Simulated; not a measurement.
# The cost of calculations on C2H5ClGeO

C2H5ClGeO has 10 atoms, and is taken here with a charge of +1 and with spin multiplicity 2. A run at the PBE0/x2c-TZVPPall level (253 basis functions) needed 24 s, on 4 threads of an Arm Neoverse V1. Every run below took under five minutes.

Neighbour distances include: Ge–O 1.83 Å, Ge–C 1.96 to 2.37 Å, C–Cl 1.82 Å, C–O 1.39 Å. Single point with forces, run with an electronic-structure code. Settings: x2c-TZVPPall (253 functions); unrestricted. PBE0 took 24 s on 4 threads of an Arm Neoverse V1. Result: energy −2714.06609 hartree.

Another geometry was used too. Neighbour distances include: Ge–O 1.84 Å, Ge–C 1.97 to 2.38 Å, C–Cl 1.74 Å, C–O 1.34 Å. The geometry need not be a minimum. Single point, run with an electronic-structure code. Settings: aug-pcseg-2 (362 functions); unrestricted. B97M-V took 2.3 min on 4 threads of an Arm Neoverse V1. Result: energy −2690.83887 hartree.

The PBE0/x2c-TZVPPall run was launched with `dft run in.yaml --threads 4 --pin off --events-out ev --progress --plain --max-ram 10444MiB`.

Times are wall-clock times, each measured once on a shared host, where other jobs can slow it. The times of the program are those of a development build of December 2026. Unless noted, its times include a search for a lower state from other starts. Results belong to these settings; their convergence is not shown here.
